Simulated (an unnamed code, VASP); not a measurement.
# Al32CHO47 at 3 levels of theory: results, times and hardware

The system is a supercell of composition Al32CHO47. A run at the HSE06 level (81 atoms, 1×1×1 k mesh) needed 22 min in VASP, with 8 MPI ranks on an Intel Xeon 6975P-C (Granite Rapids).

Cell: 81 atoms, edges of 10.361 Å, angles of 55.3°, 8.65 Å³ per atom. Single points with forces, stress and populations, computed with VASP 6.6.1. Settings: a 1×1×1 k mesh; spin-polarised; total moment held.
- PBE (plane waves to 520 eV with PAW (Al, C, H, O)): 2.7 min on one NVIDIA H100 GPU and 1 MPI rank on an AMD EPYC 7R13 (Zen 3); pressure 2.0 GPa, largest force 0.035 eV/Å, net moment 1.00 μB
- r²SCAN (plane waves to 580 eV with PAW (Al, C, H, O); also fields on a grid): 9.9 min on one NVIDIA H100 GPU and 1 MPI rank on an AMD EPYC 7R13 (Zen 3); pressure −5.9 GPa, largest force 0.294 eV/Å, net moment 1.00 μB
- HSE06 (plane waves to 520 eV with PAW (Al, C, H, O); PRECFOCK = Fast; also field gradients): 22 min with 8 MPI ranks on an Intel Xeon 6975P-C (Granite Rapids); pressure −6.1 GPa, largest force 0.261 eV/Å, net moment 1.00 μB

No ratio to PBE is drawn for r²SCAN or HSE06, since the runs differ in hardware or settings. The times of r²SCAN and HSE06 include a first step with PBE, which took 4.3 min and 2.0 min. A busy host probably lengthened the runs of PBE and r²SCAN.

The cell is the same as above. Single points with forces, run with the unnamed code. Settings: a 1×1×1 k mesh; spin-polarised; total moment held. Each one ran with 8 threads of an Arm Neoverse V1.
- PBE (plane waves to 420 eV with PAW (an earlier set); started from an earlier run): gap 1.42 eV, largest force 0.030 eV/Å, net moment 1.00 μB
- r²SCAN (plane waves to 500 eV with PAW (an earlier set)): gap 2.18 eV, largest force 0.354 eV/Å, net moment 1.00 μB
- HSE06 (plane waves to 420 eV with PAW (an earlier set); started from an earlier run; also populations, field gradients and analysis of states): gap 3.11 eV, largest force 0.300 eV/Å, net moment 1.00 μB

No ratio to PBE is drawn for r²SCAN or HSE06, since the runs differ in settings. From PBE to HSE06 the gap goes from 1.42 to 3.11 eV.

Each step of the HSE06 (VASP) run was launched with `mpirun -np 8 vasp_std > vasp.out`.

Each time is the wall time of a single run on a shared host, where other jobs can slow it. Other jobs may have used the GPU too. Gaps lie between the cell's highest filled and lowest empty level on the k mesh. The 1×1×1 mesh is coarse, and a denser one would cost more. The results hold for the settings shown, and need not be converged.
